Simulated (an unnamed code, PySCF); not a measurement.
# What r²SCAN and CCSD(T) cost for C5H7N3O

C5H7N3O (SMILES CC(=O)n1cc(C)nn1) has 16 atoms, and is taken here as neutral and with spin multiplicity 1. A run at the CCSD(T)/def2-SVP level (161 basis functions) needed 72 s in the unnamed code, on 4 threads of an Arm Neoverse V2.

Neighbour distances include: C–O 1.20 Å, N–N 1.28 to 1.34 Å, C–N 1.36 to 1.42 Å, C–C 1.37 to 1.49 Å. Single points, computed with the unnamed code. Hardware for each run: 4 threads of an Arm Neoverse V2.
- MP2 (def2-TZVPP, 377 functions; 9 frozen orbitals): 14 s; energy −433.39707 hartree, correlation energy −1.64098 hartree
- CCSD(T) (def2-SVP, 161 functions; 9 frozen orbitals): 72 s; energy −432.69801 hartree, correlation energy −1.43611 hartree

No cost ratio is given, since the runs differ in settings.

Another geometry was used too. Neighbour distances include: C–O 1.20 Å, N–N 1.26 to 1.35 Å, C–N 1.36 to 1.41 Å, C–C 1.37 to 1.49 Å. TDDFT calculation with polarisability, run with PySCF 2.14.0 (with in-house routines). Settings: def2-SVPD (239 functions); density fitting; B3LYP (8 singlets and 3 triplets). Result: lowest singlet excitation 4.33 eV, HOMO–LUMO gap 5.51 eV.

Another geometry was used too. Neighbour distances include: C–O 1.20 Å, N–N 1.26 to 1.35 Å, C–N 1.37 to 1.41 Å, C–C 1.37 to 1.50 Å. Single point, run with the unnamed code. Settings: def2-SVP (161 functions); no search from other starts. r²SCAN-D4 took 2.4 s on 4 threads of an Arm Neoverse V2. Result: energy −433.63290 hartree.

The CCSD(T)/def2-SVP run was launched with `dft run input.yaml --threads 4 --pin off --max-ram 7830MiB --events-out events.jsonl --progress --plain --runs-dir runs`.

Each time is the wall time of a single run on a shared host, where other jobs can slow it. The unnamed code was a development build of December 2026, and later builds may differ in speed. Unless noted, its times include a search for a lower state from other starts. The results hold for the settings shown, and need not be converged.
